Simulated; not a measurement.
# TiOs2Al: results and run times by method

The system is a crystal of composition TiOs2Al. A relaxation of cell and atoms at the r²SCAN level (4 atoms, 14×14×14 k mesh) took 2.0 min, on 1 thread of an Arm Neoverse V1.

Starting cell: 4 atoms, space group Fm-3m, edges of 4.327 Å, angles of 60°, 14.32 Å³ per atom. Relaxations of cell and atoms, computed with an electronic-structure code. Settings: a 14×14×14 k mesh; no spin polarisation. Hardware for each run: 1 thread of an Arm Neoverse V1.

| Method | Basis | Relaxed volume (Å³/atom) | Gap (eV) | Wall time |
| --- | --- | --- | --- | --- |
| PBE | PAW, 420 eV | 14.33 | none | 37 s |
| r²SCAN | PAW, 500 eV | 14.08 | none | 2.0 min |

No cost ratio is given, since the runs differ in settings.

The r²SCAN run was launched with `dft run input.yaml --threads 1 --pin off --max-ram 2560MiB --backend cpu --events-out ev --progress --plain --runs-dir out`.

Each time is the wall time of a single run on a shared host, where other jobs can slow it. The program was a development build of December 2026, and later builds may differ in speed. Results belong to these settings; their convergence is not shown here.
